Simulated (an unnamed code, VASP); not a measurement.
# How long does r²SCAN take for MgPbS3?

The system is a crystal of composition MgPbS3. A relaxation of cell and atoms at the r²SCAN+rVV10 level (5 atoms, 4×4×4 k mesh) needed 12 s in the unnamed code, on 2 threads of an AMD EPYC 7R13 (Zen 3).

Starting cell: 5 atoms, space group Pm-3m, edges of 5.085 Å, angles of 90°, 26.29 Å³ per atom. Relaxation of cell and atoms, run with the unnamed code. Settings: plane waves to 500 eV with PAW; a 4×4×4 k mesh; no spin polarisation. r²SCAN+rVV10 took 12 s on 2 threads of an AMD EPYC 7R13 (Zen 3). Result: relaxed volume 26.34 Å³/atom, no gap.

The cell is the same as at the start above. Single point with fields on a grid, run with VASP 6.6.1. Settings: plane waves to 600 eV with PAW (Mg, Pb_d, S); a 4×4×4 k mesh; no spin polarisation; PBEsol. Result: no gap, pressure 0.0 GPa.

The r²SCAN+rVV10 run was launched with `dft run input.yaml --threads 2 --pin off --max-ram 20275MiB --backend cpu --events-out ev --progress --plain --runs-dir out`.

Each time is the wall time of a single run on a shared host, where other jobs can slow it. The unnamed code was a development build of December 2026, and later builds may differ in speed. The results hold for the settings shown, and need not be converged.
